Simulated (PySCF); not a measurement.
# EuH10O5: results and run times by method

EuH10O5 has 16 atoms, and is taken here with a charge of +3 and with spin multiplicity 1. A run at the B3LYP level (153 basis functions) finished in 13 s in PySCF, on 4 threads of an Arm Neoverse N1, building on an earlier run. Every run below took under a minute.

Neighbour distances: Eu–O 2.34 to 2.37 Å, O–H 0.98 Å. Single points with forces, run with PySCF 2.14.0. Settings: Eu lcecp-1-SVP with ECP52, O def2-SVP, H def2-SVP (153 functions); density fitting; 6 f electrons in the core, outside the multiplicity; started from an earlier run. Each one ran with 4 threads of an Arm Neoverse N1.

| Method | Energy (hartree) | HOMO–LUMO gap (eV) | Wall time |
| --- | --- | --- | --- |
| BLYP | −416.17438 | 6.45 | 13 s |
| TPSS | −416.31535 | 6.76 | 21 s |
| B3LYP | −416.30623 | 8.70 | 13 s |
| TPSSh | −416.27070 | 7.86 | 20 s |

No ratio to BLYP is drawn for TPSS, B3LYP or TPSSh, because of a start from an earlier run.

The B3LYP run was launched with `OMP_NUM_THREADS=4 python run.py`.

Each time is the wall time of a single run on a host shared with other jobs, which makes it rough. The results hold for the settings shown, and need not be converged.
